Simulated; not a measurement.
Timings for C20H4: PBE, HSE06 and more

The system is a slab of composition C20H4. A run at the HSE06 level (24 atoms, 4×8×1 k mesh) took 51 s, on 4 threads of an AMD EPYC 9R45 (Zen 5).

Cell: 24 atoms, edges of 5.051, 2.526 and 24.157 Å, angles of 90°. Single points with fields on a grid, run with an electronic-structure code. Settings: plane waves to 420 eV with PAW (an earlier set); no spin polarisation. Each run used 4 threads of an AMD EPYC 9R45 (Zen 5).

Method  k mesh  Gap (eV)  Wall time  Notes
PBE     8×16×1  3.24      11 s       also forces
HSE06   4×8×1   4.00      51 s

No ratio is drawn from the two times, since the runs differ in settings.

Another structure of this composition, at the start: 24 atoms, edges of 5.032, 2.516 and 24.126 Å, angles of 90°. Relaxation of the atoms, computed with an electronic-structure code. Settings: plane waves to 500 eV with PAW (an earlier set); a 5×9×1 k mesh; no spin polarisation. r²SCAN+rVV10 took 3.0 min on 4 threads of an Intel Xeon Platinum 8259CL (Cascade Lake). Result: gap 3.69 eV.

The HSE06 run was launched with:
    dft run input.yaml --threads 4 --pin off --max-ram 10240MiB --backend cpu --events-out ev --progress --plain --runs-dir out

Each time is the wall time of a single run on a shared host, where other jobs can slow it. The times of the program are those of a development build of December 2026. Gaps lie between the cell's highest filled and lowest empty level on the k mesh. The results hold for the settings shown, and need not be converged.
